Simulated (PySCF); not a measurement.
C3H9GaN at 2 levels of theory: results, times and hardware

C3H9GaN has 14 atoms, and is taken here with a charge of +1 and with spin multiplicity 1. An NMR calculation at the PBE0/pcSseg-1 level (154 basis functions) needed 44 s in PySCF, on 1 thread of an Intel Xeon at 2.5 GHz. Every run below took under five minutes.

Neighbour distances include: Ga–N 2.24 Å, C–N 1.48 Å, C–C 1.52 Å, N–H 1.02 to 1.03 Å. NMR calculation, run with PySCF 2.14.0 (with in-house routines). Settings: pcSseg-1 (154 functions); density fitting. PBE0 took 44 s on 1 thread of an Intel Xeon at 2.5 GHz. Result: mean C shielding 154.1 ppm, mean H shielding 29.25 ppm, HOMO–LUMO gap 5.90 eV.

The geometry is the same as above. Single point with fields on a grid, run with PySCF 2.14.0 (with in-house routines). Settings: def2-TZVP (226 functions); density fitting. ωB97X-D3(BJ) took 61 s on 1 thread of an Intel Xeon at 2.5 GHz. Result: energy −2099.25134 hartree, HOMO–LUMO gap 10.08 eV.

Each time is the wall time of a single run on a shared host, where other jobs can slow it. Results belong to these settings; their convergence is not shown here.
